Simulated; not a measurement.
# What HF and r²SCAN cost for C3H9AlF3N

C3H9AlF3N has 17 atoms, and is taken here as neutral and with spin multiplicity 1. A run at the r²SCAN-D4/def2-SVP level (161 basis functions) needed 2.6 s, on 4 threads of an Arm Neoverse V1.

Neighbour distances include: Al–F 2.14 Å, Al–N 2.04 Å, Al–C 2.07 Å, C–F 1.37 to 1.41 Å. Single points, run with an electronic-structure code. Hardware for each run: 4 threads of an Arm Neoverse V1.

| Method | Basis | Energy (hartree) | Wall time | Notes |
| --- | --- | --- | --- | --- |
| r²SCAN-D4 | def2-SVP (161 functions) | −715.76830 | 2.6 s | no search from other starts |
| HF | STO-3G (53 functions) | −704.35056 | 0.26 s |  |

No ratio is drawn from the two times, since the runs differ in settings.

The r²SCAN-D4/def2-SVP run was launched with `dft run input.yaml --threads 4 --pin off --max-ram 7830MiB --events-out events.jsonl --progress --plain --runs-dir runs`.

Each time is the wall time of a single run on a host shared with other jobs, which makes it rough. The program was a development build of December 2026, and later builds may differ in speed. Unless noted, its times include a search for a lower state from other starts. The results hold for the settings shown, and need not be converged.
